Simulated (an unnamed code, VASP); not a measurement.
# How long does HSE06 take for Ga12P12H?

The system is a supercell of composition Ga12P12H with a charge of +1 per cell. A run at the HSE06 level (25 atoms, 1×1×1 shifted k mesh) took 14 min in VASP, with 1 MPI rank on an AMD EPYC 7R13 (Zen 3).

Starting cell: 25 atoms, edges of 7.691, 7.691 and 11.537 Å, angles of 60°, 19.30 Å³ per atom. Relaxation of the atoms, run with the unnamed code. Further output: populations. Settings: plane waves to 420 eV with PAW; a 1×1×1 shifted k mesh; no spin polarisation; symmetry off; PBEsol. Result: gap 1.76 eV.

Cell: 25 atoms, edges of 7.691, 7.691 and 11.537 Å, angles of 60°, 19.30 Å³ per atom. Its atoms' positions may differ from those above. Single point with forces and stress, computed with VASP 6.6.1. Settings: plane waves to 400 eV with PAW (Ga_d, H, P); a 1×1×1 shifted k mesh; no spin polarisation; symmetry off. HSE06 (PRECFOCK = Fast) took 14 min with 1 MPI rank on an AMD EPYC 7R13 (Zen 3). Result: largest force 0.478 eV/Å.

The time of HSE06 includes a first step with PBE, which took 85 s.

Each step of the HSE06 run was launched with `mpirun -np 1 vasp_std > vasp.out`.

Each time is the wall time of a single run on a host shared with other jobs, which makes it rough. Gaps lie between the cell's highest filled and lowest empty level on the k mesh. The 1×1×1 mesh is coarse, and a denser one would cost more. The results hold for the settings shown, and need not be converged.
